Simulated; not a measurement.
How long does CCSD(T) take for CH7NSi2?

CH7NSi2 (SMILES N[SiH]1C[SiH2]1) has 11 atoms, and is taken here as neutral and with spin multiplicity 1. A run at the CCSD(T)/def2-TZVPP level (244 basis functions) needed 2.8 min, on 2 threads of an Intel Xeon Platinum 8581C (Emerald Rapids). Every run below took under five minutes.

Neighbour distances include: Si–Si 2.24 Å, Si–N 1.71 Å, Si–C 1.89 to 1.91 Å, Si–H 1.48 to 1.49 Å. Single points, run with an electronic-structure code. Each run used 2 threads of an Intel Xeon Platinum 8581C (Emerald Rapids).

Method        Basis                       Energy (hartree)  Correlation energy (hartree)  HOMO–LUMO gap (eV)  Dipole (D)  Wall time  Notes
BLYP-D4       def2-TZVPP (244 functions)  −676.06422        –                             4.64                –           2.3 s
revPBE-D4     def2-TZVPP (244 functions)  −675.97619        –                             4.67                –           2.4 s
B97M-V        def2-TZVPP (244 functions)  −675.94899        –                             5.00                –           7.0 s
r²SCAN-D4     def2-TZVPP (244 functions)  −675.99525        –                             5.16                1.55        4.1 s      also forces
CAM-B3LYP-D4  def2-TZVPP (244 functions)  −676.06866        –                             8.76                –           3.3 s
HSE06-D4      def2-TZVPP (244 functions)  −675.73175        –                             5.74                –           3.8 s
PBE0-D4       def2-TZVPP (244 functions)  −675.75111        –                             6.51                –           2.7 s
B2PLYP        def2-TZVPP (244 functions)  −675.77286        –                             –                   –           5.5 s      12 frozen orbitals
MP2           def2-QZVPP (464 functions)  −674.99916        −0.67565                      –                   –           21 s       12 frozen orbitals
RPA@PBE       def2-TZVPP (244 functions)  −675.34838        −1.09867                      –                   –           4.2 s      12 frozen orbitals
CCSD(T)       def2-TZVPP (244 functions)  −675.00837        −0.70738                      –                   –           2.8 min    12 frozen orbitals

On like hardware and at like settings, B2PLYP/def2-TZVPP took about 2.4 times as long as BLYP-D4/def2-TZVPP, RPA@PBE/def2-TZVPP about 1.8 times and CCSD(T)/def2-TZVPP about 73 times. No ratio to BLYP-D4/def2-TZVPP is drawn for r²SCAN-D4/def2-TZVPP or MP2/def2-QZVPP, since the runs differ in settings.

Neighbour distances at the start include: Si–Si 2.27 Å, Si–N 1.63 Å, Si–C 1.81 to 1.84 Å, Si–H 1.42 to 1.55 Å. Geometry optimisations, computed with an electronic-structure code.

Method    Basis                    Energy (hartree)  Dipole (D)  Wall time  Hardware
PBE-D4    def2-SVP (99 functions)  −675.36058        1.69        13 s       2 threads, Intel Xeon Platinum 8581C (Emerald Rapids)
r²SCAN    def2-SVP (99 functions)  −675.67234        1.70        78 s       2 threads, Arm Neoverse N1
B3LYP-D4  STO-3G (35 functions)    −668.12173        1.75        44 s       1 thread, Arm Neoverse V1

No ratio to PBE-D4/def2-SVP is drawn for r²SCAN/def2-SVP or B3LYP-D4/STO-3G, since the runs differ in hardware and settings.

The CCSD(T)/def2-TZVPP run was launched with:
    dft run in.yaml --threads 2 --pin off --events-out ev --progress --plain --max-ram 4352MiB

Each time is the wall time of a single run on a host shared with other jobs, which makes it rough. The program was a development build of December 2026, and later builds may differ in speed. Unless noted, its times include a search for a lower state from other starts. The results hold for the settings shown, and need not be converged.
